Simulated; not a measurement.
# C6H9Br: results and run times by method

C6H9Br (SMILES BrC1CC=CCC1) has 16 atoms, and is taken here as neutral and with spin multiplicity 1. A run at the CCSD(T)/def2-SVP level (161 basis functions) needed 63 s, on 4 threads of an Arm Neoverse V1. Every run below took under five minutes.

Neighbour distances: C–Br 2.00 Å, C–C 1.34 to 1.53 Å, C–H 1.09 to 1.11 Å. Single points, run with an electronic-structure code. Hardware for each run: 4 threads of an Arm Neoverse V1.

| Method | Basis | Energy (hartree) | Correlation energy (hartree) | Wall time | Notes |
| --- | --- | --- | --- | --- | --- |
| MP2 | def2-TZVPP (360 functions) | −2806.21614 | −1.27793 | 14 s | 15 frozen orbitals |
| CCSD(T) | def2-SVP (161 functions) | −2805.52703 | −1.15520 | 63 s | 15 frozen orbitals |

No cost ratio is given, since the runs differ in settings.

Another geometry was used too. Neighbour distances: C–Br 1.97 Å, C–C 1.32 to 1.53 Å, C–H 1.08 to 1.10 Å. Single point, run with an electronic-structure code. Settings: def2-SVP (161 functions); no search from other starts. r²SCAN-D4 took 2.8 s on 4 threads of an Arm Neoverse V1. Result: energy −2807.57282 hartree.

The CCSD(T)/def2-SVP run was launched with `dft run input.yaml --threads 4 --pin off --max-ram 7830MiB --events-out events.jsonl --progress --plain --runs-dir runs`.

Times are wall-clock times, each measured once on a shared host, where other jobs can slow it. The times of the program are those of a development build of December 2026. Unless noted, its times include a search for a lower state from other starts. Results belong to these settings; their convergence is not shown here.
